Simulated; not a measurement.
# C36H24N2 at 2 levels of theory: results, times and hardware

C36H24N2 (SMILES c1ccc2c(c1)c1ccccc1n2-c1ccc(-c2ccc(-n3c4ccccc4c4ccccc43)cc2)cc1) has 62 atoms, and is taken here as neutral and with spin multiplicity 3, which need not be its ground state. A run at the PBE0-D4/def2-SVP level (652 basis functions) took 16 s, on one NVIDIA H100 GPU and 2 threads of an AMD EPYC 7R13 (Zen 3).

Neighbour distances: C–N 1.40 to 1.41 Å, C–C 1.40 to 1.48 Å, C–H 1.10 Å. Single points, computed with an electronic-structure code. Settings: def2-SVP (652 functions); unrestricted; no search from other starts; density fitting. Each one ran with one NVIDIA H100 GPU and 2 threads of an AMD EPYC 7R13 (Zen 3).

| Method | Energy (hartree) | Wall time | Notes |
| --- | --- | --- | --- |
| PBE-D4 | −1492.92990 | 10 s | started from an earlier run |
| PBE0-D4 | −1493.02917 | 16 s |  |

No ratio is drawn from the two times, since the runs differ in settings.

The PBE0-D4 run was launched with `dft run in.yaml --threads 2 --pin off --events-out ev --progress --plain --max-ram 20480MiB --backend cuda --devices 0, --max-vram 18GiB`.

Each time is the wall time of a single run on a host shared with other jobs, which makes it rough. Other jobs may have used the GPU too. The times of the program are those of a development build of December 2026. Results belong to these settings; their convergence is not shown here.
